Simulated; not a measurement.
# How long does PBE0 take for C2H10N2O2Zr?

C2H10N2O2Zr has 17 atoms, and is taken here as neutral and with spin multiplicity 3, which need not be its ground state. A run at the PBE0-D4/def2-TZVP level (286 basis functions) took 45 s, on 4 threads of an AMD EPYC 7571. Every run below took under a minute.

Neighbour distances include: Zr–O 1.94 Å, Zr–N 2.06 Å, C–O 1.39 Å, N–H 1.02 Å. Single points, computed with an electronic-structure code. Settings: def2-TZVP (286 functions); unrestricted; no search from other starts; core potential. Each run used 4 threads of an AMD EPYC 7571.

| Method | Energy (hartree) | Wall time | Notes |
| --- | --- | --- | --- |
| PBE-D4 | −389.02610 | 20 s | started from an earlier run |
| r²SCAN-D4 | −389.23501 | 41 s | started from an earlier run |
| PBE0-D4 | −388.99323 | 45 s |  |

No ratio to PBE-D4 is drawn for r²SCAN-D4 or PBE0-D4, because of different settings or a start from an earlier run.

The PBE0-D4 run was launched with `dft run in.yaml --threads 4 --pin off --events-out ev --progress --plain --max-ram 4787MiB`.

Times are wall-clock times, each measured once on a shared host, where other jobs can slow it. The program was a development build of December 2026, and later builds may differ in speed. The results hold for the settings shown, and need not be converged.
